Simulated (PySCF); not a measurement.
# C3H14GaNSi2 at 2 levels of theory: results, times and hardware

C3H14GaNSi2 (SMILES CCC[SiH2][N]([SiH3])[GaH2]) has 21 atoms, and is taken here as neutral and with spin multiplicity 1. An NMR calculation at the B3LYP/cc-pVDZ level (189 basis functions) took 51 s in PySCF, on 1 thread of an Intel Xeon Platinum 8259CL (Cascade Lake). Every run below took under a minute.

Neighbour distances include: Ga–N 1.87 Å, Si–N 1.73 to 1.74 Å, Si–C 1.90 Å, C–C 1.52 Å. NMR calculations, computed with PySCF 2.14.0 (with in-house routines). Settings: density fitting. Hardware for each run: 1 thread of an Intel Xeon Platinum 8259CL (Cascade Lake).

| Method | Basis | Mean C shielding (ppm) | Mean H shielding (ppm) | HOMO–LUMO gap (eV) | Wall time | Notes |
| --- | --- | --- | --- | --- | --- | --- |
| B3LYP | cc-pVDZ (189 functions) | 170.6 | 28.56 | 5.50 | 51 s |  |
| PBE0 | 6-31G* (152 functions) | 174.6 | 28.94 | 5.97 | 43 s | also field gradients |

No cost ratio is given, since the runs differ in settings.

Each time is the wall time of a single run on a host shared with other jobs, which makes it rough. The results hold for the settings shown, and need not be converged.
